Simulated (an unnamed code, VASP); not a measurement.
# CaMnO3 at 2 levels of theory: results, times and hardware

The system is a crystal of composition CaMnO3. A relaxation of cell and atoms at the r²SCAN level (20 atoms, 4×4×4 k mesh) finished in 2.5 min in the unnamed code, on 8 threads of an Intel Xeon Platinum 8259CL (Cascade Lake), building on an earlier run.

Starting cell: 20 atoms, space group Pnma, edges of 5.286, 7.430 and 5.244 Å, angles of 90°, 10.30 Å³ per atom. Relaxation of cell and atoms, run with the unnamed code. Further output: populations. Settings: plane waves to 500 eV with PAW; a 4×4×4 k mesh; spin-polarised; started from an earlier run. r²SCAN took 2.5 min on 8 threads of an Intel Xeon Platinum 8259CL (Cascade Lake). Result: relaxed volume 10.24 Å³/atom, gap 1.42 eV.

Another cell: 20 atoms, space group Pnma, edges of 5.399, 7.571 and 5.333 Å, angles of 90°, 10.90 Å³ per atom. Single point with forces, stress and populations, computed with VASP 6.6.1. Settings: plane waves to 600 eV with PAW (Ca_sv, Mn_pv, O); a 3×2×3 k mesh; spin-polarised; PBE+U (U = 3.9 eV on Mn). Result: gap 0.46 eV, pressure −0.8 GPa, largest force 0.049 eV/Å, net moment 12.00 μB.

The r²SCAN run was launched with `dft run input.yaml --threads 8 --pin off --max-ram 22528MiB --backend cpu --events-out ev --progress --plain --runs-dir out`.

Each time is the wall time of a single run on a host shared with other jobs, which makes it rough. The unnamed code was a development build of December 2026, and later builds may differ in speed. With spin, its times can include a search for a lower state. Gaps are read on the k mesh, which can miss the band edges. Results belong to these settings; their convergence is not shown here.
